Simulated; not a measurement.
# How long does r²SCAN take for CdTeF6?

The system is a crystal of composition CdTeF6. A run at the r²SCAN level (8 atoms, 6×6×6 k mesh) finished in 35 s, on 1 thread of an Arm Neoverse V1, building on an earlier run. Every run below took under five minutes.

Cell: 8 atoms, space group Fm-3m, edges of 6.147 Å, angles of 60°, 20.53 Å³ per atom. Single points, run with an electronic-structure code. Settings: no spin polarisation.
- LDA (plane waves to 420 eV with PAW; 6×6×6 mesh; also forces, stress, bands on a path, DOS, Bader charges, populations and fields on a grid): 1.7 min on 1 thread of an Arm Neoverse V1; gap 2.59 eV, pressure −5.0 GPa, largest force 0.101 eV/Å
- PBE (plane waves to 420 eV with PAW; 4×4×4 mesh; also forces and stress): 1.0 s on 4 threads of an Intel Xeon Platinum 8488C (Sapphire Rapids); gap 2.74 eV, pressure 0.0 GPa, largest force 0.001 eV/Å
- r²SCAN (plane waves to 500 eV with PAW; 6×6×6 mesh; started from an earlier run; also bands on a path): 35 s on 1 thread of an Arm Neoverse V1; gap 3.16 eV

No ratio to PBE is drawn for r²SCAN, since the runs differ in hardware and settings.

The r²SCAN run was launched with `dft run input.yaml --threads 1 --pin off --max-ram 2048MiB --backend cpu --events-out ev --progress --plain --runs-dir out`.

Times are wall-clock times, each measured once on a host shared with other jobs, which makes it rough. The program was a development build of December 2026, and later builds may differ in speed. Gaps are read on the k mesh, which can miss the band edges. Results belong to these settings; their convergence is not shown here.
